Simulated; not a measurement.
# What HF and r²SCAN cost for GaGeHOF

GaGeHOF (SMILES [F][Ga][O][Ge].[H]) has 5 atoms, and is taken here as neutral and with spin multiplicity 2. A run at the r²SCAN-D4/def2-SVP level (97 basis functions) finished in 1.6 s, on 2 threads of an Intel Xeon 6975P-C (Granite Rapids). Every run below took under ten seconds.

Neighbour distances: Ga–F 1.83 Å, Ge–O 1.61 Å, Ga–O 2.17 Å. No bond of normal length joins GaGeOF and H, which come within 2.09 Å. Single points, run with an electronic-structure code. Settings: unrestricted. Each run used 2 threads of an Intel Xeon 6975P-C (Granite Rapids).
- r²SCAN-D4 (def2-SVP, 97 functions; no search from other starts): 1.6 s; energy −4176.79248 hartree
- HF (STO-3G, 47 functions): 5.4 s; energy −4125.08985 hartree

No cost ratio is given, since the runs differ in settings. ⟨S²⟩ of the unrestricted determinant reaches 0.93, against 0.75 for a pure spin state.

The r²SCAN-D4/def2-SVP run was launched with `dft run input.yaml --threads 2 --pin off --max-ram 4350MiB --events-out events.jsonl --progress --plain --runs-dir runs`.

Times are wall-clock times, each measured once on a host shared with other jobs, which makes it rough. The program was a development build of December 2026, and later builds may differ in speed. Unless noted, its times include a search for a lower state from other starts. Results belong to these settings; their convergence is not shown here.
